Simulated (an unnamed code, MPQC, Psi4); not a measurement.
# AlH2OF: results and run times by method

AlH2OF (SMILES [OH][AlH][F]) has 5 atoms, and is taken here as neutral and with spin multiplicity 1.

Neighbour distances: Al–F 1.65 Å, Al–O 1.63 Å, Al–H 1.49 Å, O–H 0.95 Å. Single points, computed with the unnamed code. Settings: STO-3G (21 functions). Each one ran with 1 thread of an Arm Neoverse V2.

| Method | Energy (hartree) | Correlation energy (hartree) | Wall time | Notes |
| --- | --- | --- | --- | --- |
| BLYP | −413.20621 | – | 0.97 s |  |
| PBE | −412.96115 | – | 0.96 s |  |
| r²SCAN | −413.21631 | – | 2.2 s |  |
| HF | −412.09218 | – | 0.10 s |  |
| B3LYP | −413.28874 | – | 1.0 s |  |
| HSE06 | −413.01740 | – | 1.2 s |  |
| PBE0 | −413.02925 | – | 0.96 s |  |
| B2PLYP | −412.95081 | – | 1.4 s | 7 frozen orbitals |
| MP2 | −412.16416 | −0.07198 | 0.10 s | 7 frozen orbitals |
| RPA@PBE | −412.24205 | −0.18930 | 1.4 s | 7 frozen orbitals |
| CCSD(T) | −412.18609 | −0.09391 | 0.14 s | 7 frozen orbitals |
| CCSDT | −412.18652 | −0.09435 | 0.30 s | 7 frozen orbitals |
| CCSDT(Q) | −412.18670 | −0.09452 | 0.34 s | 7 frozen orbitals |
| CCSDTQ | −412.18659 | −0.09442 | 7.5 s | 7 frozen orbitals |
| full CI | −412.18655 | – | 16 s | 7 frozen orbitals |

On like hardware and at like settings, HSE06 took about 0.54 times as long as r²SCAN, and full CI about 7.3 times. A ratio under one can come from fewer iterations or a quieter host. No ratio to r²SCAN is drawn for some of the others, because of different settings or a very short run. CCSDTQ lies 0.50 millihartree below CCSD(T).

The geometry is the same as above. Single points, computed with Psi4 1.11.

| Method | Basis | Energy (hartree) | Correlation energy (hartree) | HOMO–LUMO gap (eV) | Dipole (D) | Notes |
| --- | --- | --- | --- | --- | --- | --- |
| PBE | def2-TZVP (111 functions) | −418.59113 | – | 6.59 | 2.23 | also forces |
| r²SCAN | def2-TZVP (111 functions) | −418.80451 | – | 7.40 | 2.26 |  |
| B3LYP | def2-TZVP (111 functions) | −418.93696 | – | 8.48 | 2.27 | also forces |
| MP2 | STO-3G (21 functions) | −412.16416 | −0.07198 | – | – | 7 frozen orbitals |

No ratio to PBE/def2-TZVP is drawn for r²SCAN/def2-TZVP, B3LYP/def2-TZVP or MP2/STO-3G, since the runs differ in hardware or settings.

The geometry is the same as above. Single points with forces, run with MPQC 2.3.1. Settings: started from an earlier run. Each run used 1 thread of an Arm Neoverse V2.

| Method | Basis | Energy (hartree) | Correlation energy (hartree) | HOMO–LUMO gap (eV) | Notes |
| --- | --- | --- | --- | --- | --- |
| PBE | 6-311+G** (86 functions) | −418.56065 | – | 6.53 |  |
| HF | def2-SVP (56 functions) | −417.28873 | – | 15.61 |  |
| PBE0 | def2-SVP (56 functions) | −418.30302 | – | 9.03 |  |
| MP2 | STO-3G (21 functions) | −412.16416 | −0.07198 | – | 7 frozen orbitals |

No ratio to PBE/6-311+G** is drawn for PBE0/def2-SVP or MP2/STO-3G, since the runs differ in settings.

The B3LYP/def2-TZVP run was launched with `psi4 -i alfh2o.in -o alfh2o.out -n 1`.

Each time is the wall time of a single run on a shared host, where other jobs can slow it. The unnamed code was a development build of December 2026, and later builds may differ in speed. Unless noted, its times include a search for a lower state from other starts. The results hold for the settings shown, and need not be converged.
